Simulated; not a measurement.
# Pt3Ga at 2 levels of theory: results, times and hardware

The system is a periodic cell of composition Pt3Ga. A relaxation of cell and atoms at the r²SCAN level (8 atoms, 8×8×8 k mesh) took 4.4 min, on 1 thread of a virtual AMD Turin (Zen 5). Every run below took under five minutes.

Starting cell: 8 atoms, edges of 5.557, 5.554 and 5.501 Å, angles of 60.4°, 60.3° and 59.3°, 15.01 Å³ per atom. Relaxations of cell and atoms, computed with an electronic-structure code. Settings: no spin polarisation.
- PBE (plane waves to 420 eV with PAW; 4×4×4 mesh): 28 s on 1 thread of an Intel Xeon 6975P-C (Granite Rapids); relaxed volume 15.38 Å³/atom, no gap
- r²SCAN (plane waves to 500 eV with PAW; 8×8×8 mesh): 4.4 min on 1 thread of a virtual AMD Turin (Zen 5); relaxed volume 14.97 Å³/atom, no gap

No cost ratio is given, since the runs differ in hardware and settings.

The r²SCAN run was launched with `dft run input.yaml --threads 1 --pin off --max-ram 3072MiB --backend cpu --events-out ev --progress --plain --runs-dir out`.

Each time is the wall time of a single run on a host shared with other jobs, which makes it rough. The program was a development build of December 2026, and later builds may differ in speed. Results belong to these settings; their convergence is not shown here.
